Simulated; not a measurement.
# CH4FGeS at 11 levels of theory: results, times and hardware

CH4FGeS (SMILES C[S][GeH][F]) has 8 atoms, and is taken here as neutral and with spin multiplicity 2. A run at the CCSD(T)/def2-TZVPP level (208 basis functions) needed 5.0 s, on one NVIDIA H100 GPU and 2 threads of an AMD EPYC 7R13 (Zen 3).

Neighbour distances include: Ge–S 2.21 Å, Ge–F 1.75 Å, C–S 1.82 Å, Ge–H 1.57 Å. Single points, run with an electronic-structure code. Settings: unrestricted.

| Method | Basis | Energy (hartree) | Correlation energy (hartree) | Dipole (D) | Wall time | Hardware | Notes |
| --- | --- | --- | --- | --- | --- | --- | --- |
| LDA | def2-TZVPP (208 functions) | −2610.09561 | – | – | 2.9 s | 2 threads, AMD EPYC 7R13 (Zen 3) |  |
| revPBE-D4 | def2-TZVPP (208 functions) | −2615.38825 | – | – | 3.9 s | 2 threads, AMD EPYC 7R13 (Zen 3) |  |
| B97M-V | def2-TZVPP (208 functions) | −2615.12107 | – | – | 14 s | 2 threads, AMD EPYC 7R13 (Zen 3) |  |
| r²SCAN-D4 | def2-TZVPP (208 functions) | −2615.54847 | – | 3.39 | 9.0 s | 2 threads, AMD EPYC 7R13 (Zen 3) | also forces |
| HSE06-D4 | def2-TZVPP (208 functions) | −2615.09275 | – | – | 7.5 s | 2 threads, AMD EPYC 7R13 (Zen 3) |  |
| LC-ωPBE | def2-TZVPP (208 functions) | −2615.17668 | – | – | 6.5 s | 2 threads, AMD EPYC 7R13 (Zen 3) |  |
| PBE0-D4 | def2-TZVPP (208 functions) | −2615.10616 | – | – | 6.0 s | 2 threads, AMD EPYC 7R13 (Zen 3) |  |
| PBE-QIDH | def2-TZVPP (208 functions) | −2614.66755 | – | – | 11 s | 2 threads, AMD EPYC 7R13 (Zen 3) | 16 frozen orbitals |
| MP2 | def2-QZVPP (393 functions) | −2613.84389 | −1.14772 | – | 4.0 s | 1 × NVIDIA H100 + 2 threads, AMD EPYC 7R13 (Zen 3) | 16 frozen orbitals |
| RPA@PBE | def2-TZVPP (208 functions) | −2613.90723 | −1.34477 | – | 8.0 s | 2 threads, AMD EPYC 7R13 (Zen 3) | 16 frozen orbitals |
| CCSD(T) | def2-TZVPP (208 functions) | −2613.53348 | −0.89763 | – | 5.0 s | 1 × NVIDIA H100 + 2 threads, AMD EPYC 7R13 (Zen 3) | 16 frozen orbitals |

No ratio to LDA/def2-TZVPP is drawn for the higher levels, because of different hardware or settings or searches for a lower state.

The CCSD(T)/def2-TZVPP run was launched with `dft run in.yaml --threads 2 --pin off --events-out ev --progress --plain --max-ram 22528MiB --backend cuda --devices 0, --max-vram 18GiB`.

Each time is the wall time of a single run on a host shared with other jobs, which makes it rough. Other jobs may have used the GPU too. The times of the program are those of a development build of December 2026. Unless noted, its times include a search for a lower state from other starts. Results belong to these settings; their convergence is not shown here.
